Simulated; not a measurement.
# The cost of calculations on Hf18TiH2O37Cl4

The system is a slab of composition Hf18TiH2O37Cl4. A run at the HSE06-D3(BJ) level (62 atoms, 1×1×1 k mesh) took 17 s, on one NVIDIA H100 GPU and 4 threads of an AMD EPYC 7R13 (Zen 3). Every run below took under a minute.

Cell: 62 atoms, edges of 10.776, 10.776 and 19.899 Å, angles of 90°, 90° and 60°. Single points, run with an electronic-structure code. Settings: a 1×1×1 k mesh; no spin polarisation. Each one ran with one NVIDIA H100 GPU and 4 threads of an AMD EPYC 7R13 (Zen 3).

| Method | Basis | Gap (eV) | Largest force (eV/Å) | Wall time | Notes |
| --- | --- | --- | --- | --- | --- |
| PBE-D3(BJ) | PAW, 420 eV | 2.77 | 1.104 | 2.8 s | also forces |
| r²SCAN+rVV10 | PAW, 500 eV | 3.10 | 1.268 | 14 s | also forces |
| HSE06-D3(BJ) | PAW, 420 eV | 4.18 | – | 17 s |  |

No ratio to PBE-D3(BJ) is drawn for r²SCAN+rVV10 or HSE06-D3(BJ), since the runs differ in settings. The gap is 1.41 eV wider with HSE06-D3(BJ) than with PBE-D3(BJ). The forces show that the atoms are well away from equilibrium.

Times are wall-clock times, each measured once on a host shared with other jobs, which makes it rough. Other jobs may have used the GPU too. The program was a development build of December 2026, and later builds may differ in speed. Gaps lie between the cell's highest filled and lowest empty level on the k mesh. The results hold for the settings shown, and need not be converged.
